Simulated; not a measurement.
The cost of calculations on C2H4GeN2Si

C2H4GeN2Si (SMILES N#C[SiH]([GeH3])C#N) has 10 atoms, and is taken here as neutral and with spin multiplicity 1. A run at the CCSD(T)/def2-SVP level (126 basis functions) finished in 45 s, on 2 threads of an Intel Xeon at 2.5 GHz (Skylake/Cascade Lake). Every run below took under a minute.

Neighbour distances include: Ge–Si 2.40 Å, Si–C 1.86 Å, C–N 1.17 Å, Ge–H 1.55 Å. Single points, run with an electronic-structure code. Each one ran with 2 threads of an Intel Xeon at 2.5 GHz (Skylake/Cascade Lake).

Method   Basis                       Energy (hartree)  Correlation energy (hartree)  Wall time  Notes
MP2      def2-TZVPP (270 functions)  −2552.39082       −1.05032                      36 s       18 frozen orbitals
CCSD(T)  def2-SVP (126 functions)    −2551.70365       −0.95004                      45 s       18 frozen orbitals

No cost ratio is given, since the runs differ in settings.

Another geometry was used too. Neighbour distances include: Ge–Si 2.34 Å, Si–C 1.87 Å, C–N 1.14 Å, Ge–H 1.49 to 1.50 Å. Single point, computed with an electronic-structure code. Settings: def2-SVP (126 functions); no search from other starts. r²SCAN-D4 took 8.2 s on 2 threads of an Intel Xeon at 2.5 GHz (Skylake/Cascade Lake). Result: energy −2553.95143 hartree, HOMO–LUMO gap 6.51 eV.

The CCSD(T)/def2-SVP run was launched with:
    dft run input.yaml --threads 2 --pin off --max-ram 5220MiB --events-out events.jsonl --progress --plain --runs-dir runs

Times are wall-clock times, each measured once on a host shared with other jobs, which makes it rough. The times of the program are those of a development build of December 2026. Unless noted, its times include a search for a lower state from other starts. Results belong to these settings; their convergence is not shown here.
